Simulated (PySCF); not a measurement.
DyH4O4: results and run times by method

DyH4O4 has 9 atoms, and is taken here with a charge of −1 and with spin multiplicity 1. A run at the ωB97X level (109 basis functions) took 8.3 s in PySCF, on 2 threads of an Arm Neoverse V1, building on an earlier run.

Neighbour distances: Dy–O 2.12 Å, O–H 0.96 Å. Single points with forces, computed with PySCF 2.14.0. Settings: Dy lcecp-1-SVP with ECP55, O def2-SVP, H def2-SVP (109 functions); density fitting; 9 f electrons in the core, outside the multiplicity; started from an earlier run. Hardware for each run: 2 threads of an Arm Neoverse V1.

Method  Energy (hartree)  HOMO–LUMO gap (eV)  Wall time
PBE     −340.10926        4.25                6.7 s
revPBE  −340.35079        4.23                6.6 s
HF      −338.43510        12.75               3.1 s
ωB97X   −340.35044        10.59               8.3 s

No ratio to PBE is drawn for ωB97X, because of a start from an earlier run.

The ωB97X run was launched with:
    OMP_NUM_THREADS=2 python run.py

Each time is the wall time of a single run on a shared host, where other jobs can slow it. Results belong to these settings; their convergence is not shown here.
